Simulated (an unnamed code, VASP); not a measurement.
# RbCaI3 at 4 levels of theory: results, times and hardware

The system is a crystal of composition RbCaI3. A run at the HSE06 level (5 atoms, 2×2×2 k mesh) finished in 16 s in the unnamed code, on 4 threads of an Arm Neoverse V1.

Cell: 5 atoms, space group Pm-3m, edges of 6.152 Å, angles of 90°, 46.56 Å³ per atom. Single points with forces and stress, computed with the unnamed code. Settings: no spin polarisation.
- PBE (plane waves to 420 eV with PAW; 4×4×4 mesh): 2.1 s on 4 threads of an Arm Neoverse V1; gap 3.46 eV, pressure 0.3 GPa
- r²SCAN (plane waves to 500 eV with PAW; 4×4×4 mesh): 6.9 s on 2 threads of an Arm Neoverse V2; gap 4.09 eV, pressure 0.0 GPa
- HSE06 (plane waves to 420 eV with PAW; 2×2×2 mesh): 16 s on 4 threads of an Arm Neoverse V1; gap 4.41 eV, pressure 0.3 GPa

No ratio to PBE is drawn for r²SCAN or HSE06, since the runs differ in hardware or settings.

Starting cell: 5 atoms, space group Pm-3m, edges of 6.066 Å, angles of 90°, 44.63 Å³ per atom. Relaxation of cell and atoms, run with VASP 6.6.1. Settings: plane waves to 550 eV with PAW (Ca_sv, I, Rb_sv); a 4×4×4 k mesh; no spin polarisation; r²SCAN+rVV10 with 1 MPI rank on an Intel Xeon. Result: relaxed volume 45.53 Å³/atom, gap 3.98 eV.

r²SCAN+rVV10 includes a first relaxation with PBE.

The HSE06 run was launched with `dft run input.yaml --threads 4 --pin off --max-ram 4608MiB --backend cpu --events-out ev --progress --plain --runs-dir out`.

Times are wall-clock times, each measured once on a host shared with other jobs, which makes it rough. The times of the unnamed code are those of a development build of December 2026. Gaps are read on the k mesh, which can miss the band edges. The results hold for the settings shown, and need not be converged.
